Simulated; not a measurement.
# What PBE and PBE0 cost for Ge3O3

Ge3O3 has 6 atoms, and is taken here as neutral and with spin multiplicity 3, which need not be its ground state. A run at the PBE0-D4/def2-TZVP level (237 basis functions) finished in 23 s, on 4 threads of an Arm Neoverse V1. Every run below took under a minute.

Neighbour distances: Ge–O 1.80 Å. Single points, run with an electronic-structure code. Settings: def2-TZVP (237 functions); unrestricted; no search from other starts. Each one ran with 4 threads of an Arm Neoverse V1.
- PBE-D4 (started from an earlier run): 15 s; energy −6455.70204 hartree
- r²SCAN-D4 (started from an earlier run): 16 s; energy −6456.71956 hartree
- PBE0-D4: 23 s; energy −6455.82673 hartree

No ratio to PBE-D4 is drawn for r²SCAN-D4 or PBE0-D4, because of different settings or a start from an earlier run.

The PBE0-D4 run was launched with `dft run in.yaml --threads 4 --pin off --events-out ev --progress --plain --max-ram 4787MiB`.

Each time is the wall time of a single run on a shared host, where other jobs can slow it. The program was a development build of December 2026, and later builds may differ in speed. The results hold for the settings shown, and need not be converged.
